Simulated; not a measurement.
# What PBE0 and RPA@r²SCAN cost for TiI3Cl

TiI3Cl (SMILES [Cl][Ti]([I])([I])[I]) has 5 atoms, and is taken here as neutral and with spin multiplicity 3, which need not be its ground state. A run at the RPA@r²SCAN/STO-3G level (108 basis functions) finished in 30 s, on 4 threads of an Intel Xeon 6975P-C (Granite Rapids).

Neighbour distances: Ti–I 2.53 Å, Ti–Cl 2.15 Å. Single point, computed with an electronic-structure code. Settings: def2-SVPD (166 functions); unrestricted; core potential. PBE0 took 2.3 min on 2 threads of an Arm Neoverse V1. Result: energy −2202.38035 hartree.

Another geometry was used too. Neighbour distances: Ti–I 2.65 Å, Ti–Cl 2.27 Å. The geometry need not be a minimum. Single point, run with an electronic-structure code. Settings: STO-3G (108 functions); unrestricted. RPA@r²SCAN (64 frozen orbitals) took 30 s on 4 threads of an Intel Xeon 6975P-C (Granite Rapids). Result: energy −21846.89983 hartree, correlation energy −0.25117 hartree.

The RPA@r²SCAN/STO-3G run was launched with `dft run in.yaml --threads 4 --pin off --events-out ev --progress --plain --max-ram 11315MiB`.

Each time is the wall time of a single run on a shared host, where other jobs can slow it. The times of the program are those of a development build of December 2026. Unless noted, its times include a search for a lower state from other starts. Results belong to these settings; their convergence is not shown here.
